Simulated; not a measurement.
C8H16F4HfO2 at 7 levels of theory: results, times and hardware

C8H16F4HfO2 has 31 atoms, and is taken here as neutral and with spin multiplicity 1. A run at the CCSD(T)/def2-SVP level (308 basis functions) finished in 74 s, on one NVIDIA H100 GPU and 2 threads of an AMD EPYC 7R13 (Zen 3), building on an earlier run.

Neighbour distances include: Hf–F 1.94 to 1.96 Å, Hf–O 2.31 Å, C–O 1.46 Å, C–C 1.52 to 1.53 Å. Single points, run with an electronic-structure code. Settings: core potential. Each run used one NVIDIA H100 GPU and 2 threads of an AMD EPYC 7R13 (Zen 3).

Method     Basis                       Energy (hartree)  Correlation energy (hartree)  HOMO–LUMO gap (eV)  Wall time  Notes
PBE-D4     def2-SVP (308 functions)    −911.13493        –                             6.43                4.2 s      no search from other starts; started from an earlier run
r²SCAN-D4  def2-TZVP (570 functions)   −912.67462        –                             7.03                6.0 s      no search from other starts; density fitting; started from an earlier run
HF         def2-TZVP (570 functions)   −907.95613        –                             15.29               2.9 s      no search from other starts; density fitting; started from an earlier run
PBE0-D4    def2-SVP (308 functions)    −911.15212        –                             9.00                7.0 s      no search from other starts; started from an earlier run
MP2        def2-TZVP (570 functions)   −911.06061        −3.10427                      –                   6.5 s      14 frozen orbitals; no search from other starts; started from an earlier run
RPA@PBE    def2-mTZVP (360 functions)  −911.57595        −3.89612                      –                   11 s       14 frozen orbitals
CCSD(T)    def2-SVP (308 functions)    −909.58666        −2.64427                      –                   74 s       14 frozen orbitals; no search from other starts; started from an earlier run

No ratio to PBE-D4/def2-SVP is drawn for the higher levels, because of different settings or a start from an earlier run.

The CCSD(T)/def2-SVP run was launched with:
    dft run in.yaml --threads 2 --pin off --events-out ev --progress --plain --max-ram 22528MiB --backend cuda --devices 0, --max-vram 18GiB

Each time is the wall time of a single run on a host shared with other jobs, which makes it rough. Other jobs may have used the GPU too. The times of the program are those of a development build of December 2026. Unless noted, its times include a search for a lower state from other starts. Results belong to these settings; their convergence is not shown here.
